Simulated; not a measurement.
CH3BrGe: results and run times by method

CH3BrGe has 6 atoms, and is taken here with a charge of −1 and with spin multiplicity 2. A run at the PBE0-D4/def2-TZVPD level (175 basis functions) needed 21 s, on 2 threads of an AMD EPYC 7R13 (Zen 3).

Neighbour distances: Ge–Br 2.36 Å, Ge–C 1.98 Å, C–H 1.09 Å. Single point, computed with an electronic-structure code. Settings: def2-TZVPD (175 functions); restricted open-shell. PBE0-D4 took 21 s on 2 threads of an AMD EPYC 7R13 (Zen 3). Result: energy −4690.54697 hartree.

Another geometry was used too. Neighbour distances: Ge–Br 2.64 Å, Ge–C 2.22 Å, C–H 1.22 to 1.23 Å. The geometry need not be a minimum. Single point with forces, computed with an electronic-structure code. Settings: def2-TZVPD (175 functions); unrestricted; no search from other starts. ωB97X-V took 14 s on 2 threads of an AMD EPYC 7R13 (Zen 3). Result: energy −4690.68324 hartree.

The PBE0-D4 run was launched with:
    dft run in.yaml --threads 2 --pin off --events-out ev --progress --plain --max-ram 20480MiB --backend cpu

Times are wall-clock times, each measured once on a host shared with other jobs, which makes it rough. The program was a development build of December 2026, and later builds may differ in speed. Unless noted, its times include a search for a lower state from other starts. Results belong to these settings; their convergence is not shown here.
